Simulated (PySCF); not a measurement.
The cost of calculations on C3H12N2Si

C3H12N2Si (SMILES CCCN[SiH2]N) has 18 atoms, and is taken here as neutral and with spin multiplicity 1. An NMR calculation at the PBE0/pcSseg-1 level (169 basis functions) needed 34 s in PySCF, on 1 thread of an Arm Neoverse N1. Every run below took under five minutes.

Neighbour distances include: Si–N 1.73 Å, C–N 1.45 Å, C–C 1.52 to 1.53 Å, Si–H 1.50 Å. TDDFT calculation with polarisability, computed with PySCF 2.14.0 (with in-house routines). Settings: def2-SVPD (220 functions); density fitting; continuum solvent, methanol. CAM-B3LYP (6 singlets) took 70 s on 1 thread of an Arm Neoverse N1. Result: lowest singlet excitation 6.34 eV, HOMO–LUMO gap 9.38 eV.

The geometry is the same as above. NMR calculation, run with PySCF 2.14.0 (with in-house routines). Settings: pcSseg-1 (169 functions); density fitting; continuum solvent, tetrahydrofuran. PBE0 took 34 s on 1 thread of an Arm Neoverse N1. Result: mean C shielding 155.3 ppm, mean H shielding 29.39 ppm, HOMO–LUMO gap 7.94 eV.

Each time is the wall time of a single run on a shared host, where other jobs can slow it. Results belong to these settings; their convergence is not shown here.
